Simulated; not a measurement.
# C5H7NO2: results and run times by method

C5H7NO2 (SMILES COc1ccn(O)c1) has 15 atoms, and is taken here as neutral and with spin multiplicity 1. A run at the r²SCAN-D4/def2-SVP level (147 basis functions) needed 3.0 s, on 2 threads of an Intel Xeon Platinum 8375C (Ice Lake). Every run below took under ten seconds.

Neighbour distances include: N–O 1.38 Å, C–O 1.37 to 1.41 Å, C–N 1.35 to 1.36 Å, C–C 1.37 to 1.41 Å. Single points, run with an electronic-structure code. Each one ran with 2 threads of an Intel Xeon Platinum 8375C (Ice Lake).
- r²SCAN-D4 (def2-SVP, 147 functions; no search from other starts): 3.0 s; energy −399.33164 hartree, HOMO–LUMO gap 4.93 eV
- HF (STO-3G, 47 functions): 0.42 s; energy −392.43596 hartree

No ratio is drawn from the two times, since the runs differ in settings.

The r²SCAN-D4/def2-SVP run was launched with `dft run input.yaml --threads 2 --pin off --max-ram 5220MiB --events-out events.jsonl --progress --plain --runs-dir runs`.

Each time is the wall time of a single run on a shared host, where other jobs can slow it. The program was a development build of December 2026, and later builds may differ in speed. Unless noted, its times include a search for a lower state from other starts. Results belong to these settings; their convergence is not shown here.
